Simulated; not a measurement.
# CH4F2MoO2S at 11 levels of theory: results, times and hardware

CH4F2MoO2S (SMILES C[O][Mo]([OH])([F])([F])=[S]) has 11 atoms, and is taken here as neutral and with spin multiplicity 1. A run at the CCSD(T)/def2-SVP level (139 basis functions) took 59 s, on 4 threads of an Arm Neoverse V1.

Neighbour distances include: Mo–S 2.08 Å, Mo–F 1.85 to 1.87 Å, Mo–O 1.85 to 1.86 Å, C–O 1.40 Å. Single points, run with an electronic-structure code. Settings: core potential. Each one ran with 4 threads of an Arm Neoverse V1.

| Method | Basis | Energy (hartree) | Correlation energy (hartree) | HOMO–LUMO gap (eV) | Dipole (D) | Wall time | Notes |
| --- | --- | --- | --- | --- | --- | --- | --- |
| LDA | def2-TZVPP (309 functions) | −853.27561 | – | 2.62 | – | 2.8 s |  |
| BLYP-D4 | def2-TZVPP (309 functions) | −857.40325 | – | 2.63 | – | 4.9 s |  |
| B97M-V | def2-TZVPP (309 functions) | −857.22593 | – | 3.01 | – | 20 s |  |
| r²SCAN-D4 | def2-TZVPP (309 functions) | −857.28783 | – | 2.94 | 3.99 | 12 s | also forces |
| HSE06-D4 | def2-TZVPP (309 functions) | −856.85196 | – | 3.88 | – | 8.0 s |  |
| LC-ωPBE | def2-TZVPP (309 functions) | −857.07374 | – | 9.42 | – | 6.0 s |  |
| PBE0-D4 | def2-TZVPP (309 functions) | −856.87677 | – | 4.66 | – | 8.0 s |  |
| B2PLYP | def2-TZVPP (309 functions) | −856.98741 | – | – | – | 16 s | 10 frozen orbitals |
| MP2 | def2-TZVPP (309 functions) | −856.08868 | −1.95578 | – | – | 11 s | 10 frozen orbitals |
| RPA@PBE | def2-TZVPP (309 functions) | −856.87084 | −2.86878 | – | – | 15 s | 10 frozen orbitals |
| CCSD(T) | def2-SVP (139 functions) | −854.98386 | −1.51179 | – | – | 59 s | 10 frozen orbitals |

At the same numerical settings on the same kind of machine, B2PLYP/def2-TZVPP took about 5.8 times as long as LDA/def2-TZVPP, MP2/def2-TZVPP about 4.0 times and RPA@PBE/def2-TZVPP about 5.4 times. No ratio to LDA/def2-TZVPP is drawn for r²SCAN-D4/def2-TZVPP or CCSD(T)/def2-SVP, since the runs differ in settings.

The CCSD(T)/def2-SVP run was launched with `dft run in.yaml --threads 4 --pin off --events-out ev --progress --plain --max-ram 11315MiB`.

Each time is the wall time of a single run on a host shared with other jobs, which makes it rough. The program was a development build of December 2026, and later builds may differ in speed. Unless noted, its times include a search for a lower state from other starts. The results hold for the settings shown, and need not be converged.
